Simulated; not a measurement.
# How long does r²SCAN take for Ag3Cu13I16?

The system is a periodic cell of composition Ag3Cu13I16. A run at the r²SCAN level (64 atoms, 1×1×1 shifted k mesh) finished in 7.4 s, on one NVIDIA GB200 GPU and 8 threads of an Arm Neoverse V2. Every run below took under ten seconds.

Cell: 64 atoms, space group P1, edges of 12.064 Å, angles of 90°, 27.43 Å³ per atom. Single point with forces, populations and analysis of states, run with an electronic-structure code. Settings: plane waves to 500 eV with PAW; a 1×1×1 shifted k mesh; no spin polarisation; symmetry off. r²SCAN took 7.4 s on one NVIDIA GB200 GPU and 8 threads of an Arm Neoverse V2. Result: gap 2.46 eV, largest force 0.075 eV/Å.

Starting cell: 64 atoms, space group P1, edges of 12.075 Å, angles of 90°, 27.51 Å³ per atom. Relaxation of the atoms and part of the cell, run with an electronic-structure code. Further output: populations. Settings: plane waves to 420 eV with PAW; a 1×1×1 shifted k mesh; no spin polarisation; symmetry off. PBEsol took 7.9 s on one NVIDIA GB200 GPU and 8 threads of an Arm Neoverse V2. Result: relaxed volume 27.43 Å³/atom, gap 1.93 eV.

The r²SCAN run was launched with `dft run in.yaml --threads 8 --pin off --max-ram 118750MiB --runs-dir r --events-out ev --progress --plain --backend cuda --devices 0, --max-vram 170GiB`.

Times are wall-clock times, each measured once on a host shared with other jobs, which makes it rough. Other jobs may have used the GPU too. The program was a development build of December 2026, and later builds may differ in speed. Gaps are read on the k mesh, which can miss the band edges. The results hold for the settings shown, and need not be converged.
